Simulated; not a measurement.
# GeN3H6F: results and run times by method

GeN3H6F has 11 atoms, and is taken here with a charge of +1 and with spin multiplicity 2. A run at the PBE0/def2-TZVPD level (259 basis functions) took 61 s, on 2 threads of an Intel Xeon Platinum 8259CL (Cascade Lake).

Neighbour distances: Ge–F 1.74 Å, Ge–N 1.80 to 1.82 Å, N–H 1.01 Å. Single point with forces, run with an electronic-structure code. Settings: aug-cc-pVDZ (182 functions); unrestricted. B97 took 75 s on 4 threads of an Arm Neoverse V2. Result: energy −2344.28657 hartree.

Another geometry was used too. Neighbour distances: Ge–F 1.75 Å, Ge–N 1.80 to 1.82 Å, N–H 1.01 to 1.02 Å. Single point, run with an electronic-structure code. Settings: def2-TZVPD (259 functions); unrestricted. PBE0 took 61 s on 2 threads of an Intel Xeon Platinum 8259CL (Cascade Lake). Result: energy −2344.04356 hartree.

The PBE0/def2-TZVPD run was launched with `dft run input.yaml --threads 2 --pin off --max-ram 5220MiB --events-out events.jsonl --progress --plain --runs-dir runs`.

Times are wall-clock times, each measured once on a host shared with other jobs, which makes it rough. The times of the program are those of a development build of December 2026. Unless noted, its times include a search for a lower state from other starts. The results hold for the settings shown, and need not be converged.
